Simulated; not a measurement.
# What PBE0 and CCSD(T) cost for CBrGeLi

CBrGeLi has 4 atoms, and is taken here as neutral and with spin multiplicity 1. A run at the CCSD(T)/def2-TZVPP level (146 basis functions) finished in 82 s, on 1 thread of an AMD EPYC (Zen 3).

Neighbour distances include: C–Br 1.87 Å, Ge–C 1.73 Å, Li–Br 2.58 Å, Li–Ge 2.80 Å. Single points, computed with an electronic-structure code. Each run used 1 thread of an AMD EPYC (Zen 3).

| Method | Basis | Energy (hartree) | Correlation energy (hartree) | HOMO–LUMO gap (eV) | Dipole (D) | Wall time | Notes |
| --- | --- | --- | --- | --- | --- | --- | --- |
| PBE0 | def2-TZVPD (165 functions) | −4696.12852 | – | 3.98 | 5.35 | 25 s | also forces |
| CCSD(T) | def2-TZVPP (146 functions) | −4693.80682 | −0.75883 | – | – | 82 s | 19 frozen orbitals |

No cost ratio is given, since the runs differ in settings.

The CCSD(T)/def2-TZVPP run was launched with `dft run input.yaml --threads 1 --pin off --max-ram 2610MiB --events-out events.jsonl --progress --plain --runs-dir runs`.

Times are wall-clock times, each measured once on a shared host, where other jobs can slow it. The times of the program are those of a development build of December 2026. Unless noted, its times include a search for a lower state from other starts. The results hold for the settings shown, and need not be converged.
